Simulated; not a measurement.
# The cost of calculations on C6H9NO

C6H9NO (SMILES CC1(C#N)CCOC1) has 17 atoms, and is taken here as neutral and with spin multiplicity 1. A run at the r²SCAN-D4/def2-SVP level (157 basis functions) finished in 7.5 s, on 2 threads of an Intel Xeon at 2.5 GHz (Skylake/Cascade Lake). Every run below took under ten seconds.

Neighbour distances: C–O 1.41 Å, C–N 1.14 Å, C–C 1.45 to 1.56 Å, C–H 1.09 to 1.10 Å. Single points, run with an electronic-structure code. Each one ran with 2 threads of an Intel Xeon at 2.5 GHz (Skylake/Cascade Lake).
- r²SCAN-D4 (def2-SVP, 157 functions; no search from other starts): 7.5 s; energy −363.51944 hartree, HOMO–LUMO gap 6.74 eV
- HF (STO-3G, 49 functions): 1.4 s; energy −357.27042 hartree

No ratio is drawn from the two times, since the runs differ in settings.

The r²SCAN-D4/def2-SVP run was launched with `dft run input.yaml --threads 2 --pin off --max-ram 5220MiB --events-out events.jsonl --progress --plain --runs-dir runs`.

Each time is the wall time of a single run on a shared host, where other jobs can slow it. The times of the program are those of a development build of December 2026. Unless noted, its times include a search for a lower state from other starts. Results belong to these settings; their convergence is not shown here.
